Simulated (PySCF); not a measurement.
# The cost of calculations on C3H7S

C3H7S (SMILES C[CH]CS) has 11 atoms, and is taken here as neutral and with spin multiplicity 2. A run at the HSE06/def2-TZVP level (172 basis functions) needed 20 s in PySCF, on 1 thread of an Arm Neoverse V1. Every run below took under a minute.

Neighbour distances: C–S 1.86 Å, C–C 1.47 to 1.48 Å, S–H 1.35 Å, C–H 1.10 to 1.11 Å. Single points, run with PySCF 2.14.0 (with in-house routines). Settings: def2-TZVP (172 functions); unrestricted; density fitting. Hardware for each run: 1 thread of an Arm Neoverse V1.

| Method | Energy (hartree) | Dipole (D) | Wall time |
| --- | --- | --- | --- |
| OPBE | −516.64885 | 1.45 | 15 s |
| PBE-D3(BJ) | −516.38745 | 1.40 | 14 s |
| HSE06 | −516.46123 | 1.46 | 20 s |
| PBE0-D3(BJ) | −516.44091 | 1.47 | 11 s |
| ωB97X-D3(BJ) | −516.80184 | 1.46 | 14 s |

At the same numerical settings on the same kind of machine, PBE0-D3(BJ) took about 0.79 times as long as PBE-D3(BJ). A ratio under one can come from fewer iterations or a quieter host.

Each time is the wall time of a single run on a shared host, where other jobs can slow it. Results belong to these settings; their convergence is not shown here.
